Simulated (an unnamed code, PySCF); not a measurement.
# What r²SCAN and CCSD(T) cost for C5H6FP

C5H6FP (SMILES C#CCP=C(C)F) has 13 atoms, and is taken here as neutral and with spin multiplicity 1. A run at the CCSD(T)/def2-SVP level (132 basis functions) finished in 14 s in the unnamed code, on 4 threads of an Arm Neoverse V2.

Neighbour distances: C–P 1.69 to 1.90 Å, C–F 1.35 Å, C–C 1.21 to 1.49 Å, C–H 1.07 to 1.10 Å. Single points, run with the unnamed code. Each run used 4 threads of an Arm Neoverse V2.

| Method | Basis | Energy (hartree) | Correlation energy (hartree) | Wall time | Notes |
| --- | --- | --- | --- | --- | --- |
| MP2 | def2-TZVPP (312 functions) | −634.22593 | −1.19680 | 5.4 s | 11 frozen orbitals |
| CCSD(T) | def2-SVP (132 functions) | −633.62458 | −1.05607 | 14 s | 11 frozen orbitals |

No ratio is drawn from the two times, since the runs differ in settings.

Another geometry was used too. Neighbour distances: C–P 1.68 to 1.88 Å, C–F 1.36 Å, C–C 1.20 to 1.49 Å, C–H 1.05 to 1.09 Å. NMR calculation with field gradients, computed with PySCF 2.14.0 (with in-house routines). Settings: pcSseg-1 (156 functions); density fitting; PBE0. Result: mean C shielding 100.5 ppm, mean H shielding 29.24 ppm, HOMO–LUMO gap 5.53 eV.

Neighbour distances: C–P 1.68 to 1.88 Å, C–F 1.36 Å, C–C 1.20 to 1.49 Å, C–H 1.05 to 1.09 Å. Single point, run with the unnamed code. Settings: def2-SVP (132 functions); no search from other starts. r²SCAN-D4 took 1.6 s on 4 threads of an Arm Neoverse V2. Result: energy −634.71912 hartree.

The CCSD(T)/def2-SVP run was launched with `dft run input.yaml --threads 4 --pin off --max-ram 7830MiB --events-out events.jsonl --progress --plain --runs-dir runs`.

Times are wall-clock times, each measured once on a shared host, where other jobs can slow it. The unnamed code was a development build of December 2026, and later builds may differ in speed. Unless noted, its times include a search for a lower state from other starts. Results belong to these settings; their convergence is not shown here.
